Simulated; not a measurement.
# Timings for Be4O3: PBE, CCSD(T) and more

Be4O3 has 7 atoms, and is taken here with a charge of +1 and with spin multiplicity 2. A run at the CCSD(T)/def2-TZVPP level (169 basis functions) finished in 7.3 min, on 4 threads of an Arm Neoverse V2, building on an earlier run. Every run below took under ten minutes.

Neighbour distances: Be–O 1.40 to 1.48 Å, Be–Be 2.38 to 2.39 Å. Single points, computed with an electronic-structure code. Settings: unrestricted; no search from other starts; started from an earlier run. Each run used 4 threads of an Arm Neoverse V2.

| Method | Basis | Energy (hartree) | Correlation energy (hartree) | Wall time | Notes |
| --- | --- | --- | --- | --- | --- |
| PBE-D4 | def2-TZVP (169 functions) | −284.41650 | – | 2.3 s | also forces |
| revPBE-D4 | def2-TZVP (169 functions) | −284.69359 | – | 2.2 s |  |
| r²SCAN-D4 | def2-TZVP (169 functions) | −284.63400 | – | 5.0 s |  |
| HF | def2-TZVP (169 functions) | −283.29874 | – | 1.1 s |  |
| HSE06-D4 | def2-TZVP (169 functions) | −284.41217 | – | 2.9 s |  |
| PBE0-D4 | def2-TZVP (169 functions) | −284.42716 | – | 2.9 s |  |
| MP2 | def2-TZVP (169 functions) | −284.23482 | −0.93608 | 1.9 s | 3 frozen orbitals |
| CCSD(T) | def2-TZVPP (169 functions) | −284.27772 | −0.97898 | 7.3 min | 3 frozen orbitals |

No ratio to PBE-D4/def2-TZVP is drawn for the higher levels, since the runs differ in settings.

The CCSD(T)/def2-TZVPP run was launched with `dft run in.yaml --threads 4 --pin off --events-out ev --progress --plain --max-ram 4787MiB`.

Each time is the wall time of a single run on a host shared with other jobs, which makes it rough. The times of the program are those of a development build of December 2026. Results belong to these settings; their convergence is not shown here.
